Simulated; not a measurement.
# Timings for Sn3Si2: PBE, CCSD(T) and more

Sn3Si2 has 5 atoms, and is taken here as neutral and with spin multiplicity 5, which need not be its ground state. A run at the CCSD(T)/def2-SVP level (114 basis functions) finished in 61 s, on 4 threads of an Arm Neoverse V2, building on an earlier run. Every run below took under five minutes.

Neighbour distances: Sn–Sn 2.94 to 3.02 Å, Sn–Si 2.59 to 3.07 Å, Si–Si 2.33 Å. Single points, run with an electronic-structure code. Settings: unrestricted; no search from other starts. Each one ran with 4 threads of an Arm Neoverse V2.

| Method | Basis | Energy (hartree) | Correlation energy (hartree) | Wall time | Notes |
| --- | --- | --- | --- | --- | --- |
| PBE-D4 | def2-TZVP (224 functions) | −1221.66093 | – | 6.0 s | core potential; started from an earlier run |
| r²SCAN-D4 | def2-TZVP (224 functions) | −1222.12116 | – | 19 s | core potential; started from an earlier run |
| HF | STO-3G (99 functions) | −18460.97706 | – | 6.0 s |  |
| CAM-B3LYP-D4 | def2-TZVP (224 functions) | −1221.85119 | – | 59 s | core potential; started from an earlier run |
| HSE06-D4 | def2-TZVP (224 functions) | −1221.70284 | – | 17 s | core potential; started from an earlier run |
| PBE0-D4 | def2-TZVP (224 functions) | −1221.71797 | – | 16 s | core potential; started from an earlier run |
| MP2 | def2-TZVP (224 functions) | −1219.05634 | −1.13401 | 15 s | 22 frozen orbitals; core potential; started from an earlier run |
| CCSD(T) | def2-SVP (114 functions) | −1218.21384 | −0.51110 | 61 s | 22 frozen orbitals; core potential; started from an earlier run |

No ratio to PBE-D4/def2-TZVP is drawn for the higher levels, because of different settings or a start from an earlier run. ⟨S²⟩ of the unrestricted determinant reaches 6.25, against 6.00 for a pure spin state.

The CCSD(T)/def2-SVP run was launched with `dft run in.yaml --threads 4 --pin off --events-out ev --progress --plain --max-ram 4787MiB`.

Each time is the wall time of a single run on a shared host, where other jobs can slow it. The times of the program are those of a development build of December 2026. Results belong to these settings; their convergence is not shown here.
